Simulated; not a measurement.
# Timings for B2SiH5OCl: HF and r²SCAN

B2SiH5OCl (SMILES BB(Cl)O[SiH3]) has 10 atoms, and is taken here as neutral and with spin multiplicity 1. A run at the r²SCAN-D4/def2-SVP level (103 basis functions) finished in 1.6 s, on 2 threads of an Intel Xeon 6975P-C (Granite Rapids). Every run below took under ten seconds.

Neighbour distances include: B–Cl 1.78 Å, Si–O 1.61 Å, B–O 1.31 Å, B–B 1.65 Å. Single points, run with an electronic-structure code. Hardware for each run: 2 threads of an Intel Xeon 6975P-C (Granite Rapids).

| Method | Basis | Energy (hartree) | HOMO–LUMO gap (eV) | Wall time | Notes |
| --- | --- | --- | --- | --- | --- |
| r²SCAN-D4 | def2-SVP (103 functions) | −877.23251 | 4.53 | 1.6 s | no search from other starts |
| HF | STO-3G (38 functions) | −865.78167 | – | 0.16 s |  |

No cost ratio is given, since the runs differ in settings.

The r²SCAN-D4/def2-SVP run was launched with `dft run input.yaml --threads 2 --pin off --max-ram 4350MiB --events-out events.jsonl --progress --plain --runs-dir runs`.

Times are wall-clock times, each measured once on a host shared with other jobs, which makes it rough. The program was a development build of December 2026, and later builds may differ in speed. Unless noted, its times include a search for a lower state from other starts. Results belong to these settings; their convergence is not shown here.
